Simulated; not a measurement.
# Timings for GeS4: PBE, MP2 and more

GeS4 has 5 atoms, and is taken here as neutral and with spin multiplicity 5, which need not be its ground state. A run at the MP2/def2-TZVP level (196 basis functions) took 6.5 s, on 4 threads of an Arm Neoverse V2, building on an earlier run. Every run below took under a minute.

Neighbour distances: Ge–S 2.16 Å, S–S 1.94 Å. No bond of normal length joins GeS2 and S2, which come within 3.34 Å. Single points, run with an electronic-structure code. Settings: unrestricted; no search from other starts. Each run used 4 threads of an Arm Neoverse V2.

| Method | Basis | Energy (hartree) | Correlation energy (hartree) | Wall time | Notes |
| --- | --- | --- | --- | --- | --- |
| PBE-D4 | def2-TZVP (196 functions) | −3668.83102 | – | 3.5 s | started from an earlier run |
| revPBE-D4 | def2-TZVP (196 functions) | −3669.38480 | – | 3.5 s | started from an earlier run |
| r²SCAN-D4 | def2-TZVP (196 functions) | −3669.69181 | – | 10 s | started from an earlier run |
| HF | STO-3G (54 functions) | −3624.42141 | – | 0.65 s |  |
| PBE0-D4 | def2-TZVP (196 functions) | −3668.98844 | – | 8.0 s | started from an earlier run |
| B2PLYP | def2-TZVP (196 functions) | −3668.92157 | – | 13 s | 29 frozen orbitals; started from an earlier run |
| MP2 | def2-TZVP (196 functions) | −3666.36965 | −0.82843 | 6.5 s | 29 frozen orbitals; started from an earlier run |

No ratio to PBE-D4/def2-TZVP is drawn for the higher levels, because of a start from an earlier run.

The MP2/def2-TZVP run was launched with `dft run in.yaml --threads 4 --pin off --events-out ev --progress --plain --max-ram 4787MiB`.

Times are wall-clock times, each measured once on a shared host, where other jobs can slow it. The times of the program are those of a development build of December 2026. Results belong to these settings; their convergence is not shown here.
